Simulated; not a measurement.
# The cost of calculations on C4H10O2

C4H10O2 (SMILES CCC(C)(O)O) has 16 atoms, and is taken here as neutral and with spin multiplicity 1. A run at the CCSD(T)/def2-SVP level (134 basis functions) needed 44 s, on 2 threads of an Arm Neoverse V2.

Neighbour distances: C–O 1.42 Å, C–C 1.53 to 1.54 Å, O–H 0.98 Å, C–H 1.11 Å. Single points, run with an electronic-structure code. Hardware for each run: 2 threads of an Arm Neoverse V2.

| Method | Basis | Energy (hartree) | Correlation energy (hartree) | HOMO–LUMO gap (eV) | Dipole (D) | Wall time | Notes |
| --- | --- | --- | --- | --- | --- | --- | --- |
| PBE0 | def2-SVPD (206 functions) | −308.34982 | – | 8.56 | 0.25 | 9.0 s | also forces |
| MP2 | def2-TZVPP (326 functions) | −308.33760 | −1.18772 | – | – | 14 s | 6 frozen orbitals |
| CCSD(T) | def2-SVP (134 functions) | −307.83784 | −1.04333 | – | – | 44 s | 6 frozen orbitals |

No ratio to PBE0/def2-SVPD is drawn for MP2/def2-TZVPP or CCSD(T)/def2-SVP, since the runs differ in settings.

Another geometry was used too. Neighbour distances: C–O 1.41 Å, C–C 1.52 to 1.54 Å, O–H 0.96 Å, C–H 1.08 to 1.09 Å. Single point, computed with an electronic-structure code. Settings: def2-SVP (134 functions); no search from other starts. r²SCAN-D4 took 2.9 s on 2 threads of an Arm Neoverse V2. Result: energy −308.49823 hartree.

The CCSD(T)/def2-SVP run was launched with `dft run input.yaml --threads 2 --pin off --max-ram 4350MiB --events-out events.jsonl --progress --plain --runs-dir runs`.

Times are wall-clock times, each measured once on a shared host, where other jobs can slow it. The program was a development build of December 2026, and later builds may differ in speed. Unless noted, its times include a search for a lower state from other starts. Results belong to these settings; their convergence is not shown here.
